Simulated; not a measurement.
# How long does CCSD(T) take for C6H6FN?

C6H6FN (SMILES Cc1ncccc1F) has 14 atoms, and is taken here as neutral and with spin multiplicity 1. A run at the CCSD(T)/def2-SVP level (142 basis functions) needed 42 s, on 2 threads of an Intel Xeon at 2.7 GHz.

Neighbour distances: C–F 1.34 Å, C–N 1.34 Å, C–C 1.39 to 1.50 Å, C–H 1.09 to 1.10 Å. Single points, computed with an electronic-structure code. Each one ran with 2 threads of an Intel Xeon at 2.7 GHz.

| Method | Basis | Energy (hartree) | Correlation energy (hartree) | Wall time | Notes |
| --- | --- | --- | --- | --- | --- |
| MP2 | def2-TZVPP (332 functions) | −386.12681 | −1.39699 | 17 s | 8 frozen orbitals |
| CCSD(T) | def2-SVP (142 functions) | −385.50753 | −1.21689 | 42 s | 8 frozen orbitals |

No ratio is drawn from the two times, since the runs differ in settings.

Another geometry was used too. Neighbour distances: C–F 1.35 Å, C–N 1.32 Å, C–C 1.38 to 1.49 Å, C–H 1.08 to 1.09 Å. Single point, computed with an electronic-structure code. Settings: def2-SVP (142 functions); no search from other starts. r²SCAN-D4 took 2.3 s on 2 threads of an Intel Xeon at 2.7 GHz. Result: energy −386.34581 hartree, HOMO–LUMO gap 4.62 eV.

The CCSD(T)/def2-SVP run was launched with `dft run input.yaml --threads 2 --pin off --max-ram 5220MiB --events-out events.jsonl --progress --plain --runs-dir runs`.

Each time is the wall time of a single run on a shared host, where other jobs can slow it. The program was a development build of December 2026, and later builds may differ in speed. Unless noted, its times include a search for a lower state from other starts. The results hold for the settings shown, and need not be converged.
